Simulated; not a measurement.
# How long does CCSD(T) take for CH5GeNSe?

CH5GeNSe (SMILES C1[NH][GeH2][Se]1) has 9 atoms, and is taken here as neutral and with spin multiplicity 1. A run at the CCSD(T)/def2-TZVPP level (228 basis functions) needed 3.5 min, on 4 threads of an Arm Neoverse V1. Every run below took under five minutes.

Neighbour distances include: Ge–Se 2.35 Å, C–Se 2.00 Å, Ge–N 1.85 Å, C–N 1.46 Å. Single points, computed with an electronic-structure code. Hardware for each run: 4 threads of an Arm Neoverse V1.

| Method | Basis | Energy (hartree) | Correlation energy (hartree) | HOMO–LUMO gap (eV) | Dipole (D) | Wall time | Notes |
| --- | --- | --- | --- | --- | --- | --- | --- |
| LDA | def2-TZVPP (228 functions) | −4567.05746 | – | 3.52 | – | 1.4 s |  |
| BLYP-D4 | def2-TZVPP (228 functions) | −4574.52710 | – | 3.60 | – | 2.4 s |  |
| B97M-V | def2-TZVPP (228 functions) | −4573.62848 | – | 4.27 | – | 11 s |  |
| r²SCAN-D4 | def2-TZVPP (228 functions) | −4574.38964 | – | 4.12 | 2.00 | 6.0 s | also forces |
| HSE06-D4 | def2-TZVPP (228 functions) | −4573.81226 | – | 4.91 | – | 4.4 s |  |
| LC-ωPBE | def2-TZVPP (228 functions) | −4573.80242 | – | 10.45 | – | 3.1 s |  |
| PBE0-D4 | def2-TZVPP (228 functions) | −4573.81424 | – | 5.68 | – | 3.9 s |  |
| PBE-QIDH | def2-TZVPP (228 functions) | −4573.15105 | – | – | – | 7.0 s | 20 frozen orbitals |
| MP2 | def2-QZVPP (442 functions) | −4572.06757 | −1.49651 | – | – | 28 s | 20 frozen orbitals |
| RPA@PBE | def2-TZVPP (228 functions) | −4571.82420 | −1.41471 | – | – | 5.5 s | 20 frozen orbitals |
| CCSD(T) | def2-TZVPP (228 functions) | −4571.44052 | −0.96311 | – | – | 3.5 min | 20 frozen orbitals |

With matching settings and hardware, PBE-QIDH/def2-TZVPP took about 5.0 times as long as LDA/def2-TZVPP, RPA@PBE/def2-TZVPP about 3.9 times and CCSD(T)/def2-TZVPP about 150 times. No ratio to LDA/def2-TZVPP is drawn for r²SCAN-D4/def2-TZVPP or MP2/def2-QZVPP, since the runs differ in settings.

The CCSD(T)/def2-TZVPP run was launched with `dft run in.yaml --threads 4 --pin off --events-out ev --progress --plain --max-ram 10444MiB`.

Times are wall-clock times, each measured once on a shared host, where other jobs can slow it. The times of the program are those of a development build of December 2026. Unless noted, its times include a search for a lower state from other starts. The results hold for the settings shown, and need not be converged.
